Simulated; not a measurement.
Li2TiTe3O12: results and run times by method

The system is a crystal of composition Li2TiTe3O12. A run at the r²SCAN level (18 atoms, 5×3×5 k mesh) took 70 s, on 1 thread of an AMD EPYC 9R45 (Zen 5). Every run below took under five minutes.

Cell: 18 atoms, space group P2, edges of 5.017, 8.445 and 5.217 Å, angles of 90°, 90.8° and 90°, 12.28 Å³ per atom. Single points with forces, stress, populations and field gradients, run with an electronic-structure code. Settings: a 5×3×5 k mesh; no spin polarisation. Hardware for each run: 1 thread of an AMD EPYC 9R45 (Zen 5).

Method  Basis        Gap (eV)  Pressure (GPa)  Largest force (eV/Å)  Wall time  Notes
PBE     PAW, 420 eV  1.57      −0.3            0.160                 35 s
r²SCAN  PAW, 500 eV  2.04      −7.0            0.705                 70 s       also fields on a grid

No cost ratio is given, since the runs differ in settings.

The r²SCAN run was launched with:
    dft run input.yaml --threads 1 --pin off --max-ram 2560MiB --backend cpu --events-out ev --progress --plain --runs-dir out

Times are wall-clock times, each measured once on a host shared with other jobs, which makes it rough. The times of the program are those of a development build of December 2026. Gaps are read on the k mesh, which can miss the band edges. The results hold for the settings shown, and need not be converged.
